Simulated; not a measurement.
# How long does r²SCAN take for AlSnSi2H4?

AlSnSi2H4 has 8 atoms, and is taken here with a charge of +1 and with spin multiplicity 1. A run at the r²SCAN-D4/def2-SVP level (100 basis functions) finished in 2.5 s, on 2 threads of an Arm Neoverse V2.

Neighbour distances include: Al–Sn 3.04 Å, Si–Si 2.25 Å, Al–Si 2.43 to 2.53 Å, Sn–H 2.03 Å. Single points, run with an electronic-structure code. Each one ran with 2 threads of an Arm Neoverse V2.

| Method | Basis | Energy (hartree) | HOMO–LUMO gap (eV) | Wall time | Notes |
| --- | --- | --- | --- | --- | --- |
| r²SCAN-D4 | def2-SVP (100 functions) | −1037.42946 | 0.70 | 2.5 s | no search from other starts; core potential |
| HF | STO-3G (58 functions) | −6775.32727 | – | 2.3 s |  |

No cost ratio is given, since the runs differ in settings.

The r²SCAN-D4/def2-SVP run was launched with `dft run input.yaml --threads 2 --pin off --max-ram 4350MiB --events-out events.jsonl --progress --plain --runs-dir runs`.

Times are wall-clock times, each measured once on a shared host, where other jobs can slow it. The times of the program are those of a development build of December 2026. Unless noted, its times include a search for a lower state from other starts. Results belong to these settings; their convergence is not shown here.
